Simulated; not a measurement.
# C8H25NSi3 at 4 levels of theory: results, times and hardware

C8H25NSi3 has 37 atoms, and is taken here with a charge of +1 and with spin multiplicity 2. A run at the PBE0-D4/def2-TZVP level (540 basis functions) finished in 7.5 s, on one NVIDIA H100 GPU and 2 threads of an AMD EPYC 7R13 (Zen 3). Every run below took under a minute.

Neighbour distances: Si–N 1.76 to 1.78 Å, Si–C 1.88 to 1.89 Å, Si–H 1.50 Å, C–H 1.10 Å. Single points, computed with an electronic-structure code. Settings: def2-TZVP (540 functions); unrestricted; no search from other starts; density fitting. Hardware for each run: one NVIDIA H100 GPU and 2 threads of an AMD EPYC 7R13 (Zen 3).

| Method | Energy (hartree) | Wall time | Notes |
| --- | --- | --- | --- |
| PBE-D4 | −1242.24342 | 6.5 s | started from an earlier run |
| PBE0-D4 | −1242.39045 | 7.5 s |  |
| ωB97M-V | −1242.89629 | 14 s | started from an earlier run |

No ratio to PBE-D4 is drawn for PBE0-D4 or ωB97M-V, because of different settings or a start from an earlier run.

The starting geometry is the same as above. Geometry optimisation, run with an electronic-structure code. Settings: def2-SVP (305 functions); unrestricted; no search from other starts. r²SCAN-D4 took 54 s on one NVIDIA H100 GPU and 2 threads of an AMD EPYC 7R13 (Zen 3). Result: energy −1242.18219 hartree.

The PBE0-D4/def2-TZVP run was launched with `dft run in.yaml --threads 2 --pin off --events-out ev --progress --plain --max-ram 31744MiB --backend cuda --devices 0, --max-vram 18GiB`.

Each time is the wall time of a single run on a host shared with other jobs, which makes it rough. Other jobs may have used the GPU too. The program was a development build of December 2026, and later builds may differ in speed. Results belong to these settings; their convergence is not shown here.
